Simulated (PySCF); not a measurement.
# Timings for CO3Tl: TPSSh and B3LYP

CO3Tl has 5 atoms, and is taken here with a charge of +1 and with spin multiplicity 1. A run at the B3LYP level (82 basis functions) finished in 3.3 s in PySCF, on 2 threads of an Arm Neoverse N1, building on an earlier run.

Neighbour distances: O–O 1.57 Å, C–O 1.19 to 1.30 Å. No bond of normal length joins Tl and CO3, which come within 2.66 Å. Single points with forces, run with PySCF 2.14.0. Settings: Tl def2-SVP with ECP60, O def2-SVP, C def2-SVP (82 functions); density fitting; started from an earlier run. Each run used 2 threads of an Arm Neoverse N1.
- B3LYP: 3.3 s; energy −435.83008 hartree, HOMO–LUMO gap 5.78 eV
- TPSSh: 4.9 s; energy −435.72281 hartree, HOMO–LUMO gap 4.70 eV

No cost ratio is given, because of a start from an earlier run.

The B3LYP run was launched with `OMP_NUM_THREADS=2 python run.py`.

Each time is the wall time of a single run on a host shared with other jobs, which makes it rough. Results belong to these settings; their convergence is not shown here.
